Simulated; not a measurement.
# What PBE and PBE0 cost for Pd2H3

Pd2H3 has 5 atoms, and is taken here with a charge of +1 and with spin multiplicity 3, which need not be its ground state. A run at the PBE0-D4/def2-TZVP level (98 basis functions) needed 1.6 s, on 4 threads of an Intel Xeon 6975P-C (Granite Rapids).

Neighbour distances: Pd–Pd 2.57 Å, Pd–H 1.68 to 1.76 Å. Single points, run with an electronic-structure code. Settings: def2-TZVP (98 functions); unrestricted; no search from other starts; core potential. Hardware for each run: 4 threads of an Intel Xeon 6975P-C (Granite Rapids).

| Method | Energy (hartree) | Wall time | Notes |
| --- | --- | --- | --- |
| PBE-D4 | −257.33044 | 1.0 s | started from an earlier run |
| r²SCAN-D4 | −257.38173 | 1.6 s | started from an earlier run |
| PBE0-D4 | −257.27814 | 1.6 s |  |

No ratio to PBE-D4 is drawn for r²SCAN-D4 or PBE0-D4, because of different settings or a start from an earlier run.

The PBE0-D4 run was launched with `dft run in.yaml --threads 4 --pin off --events-out ev --progress --plain --max-ram 3916MiB`.

Times are wall-clock times, each measured once on a shared host, where other jobs can slow it. The program was a development build of December 2026, and later builds may differ in speed. Results belong to these settings; their convergence is not shown here.
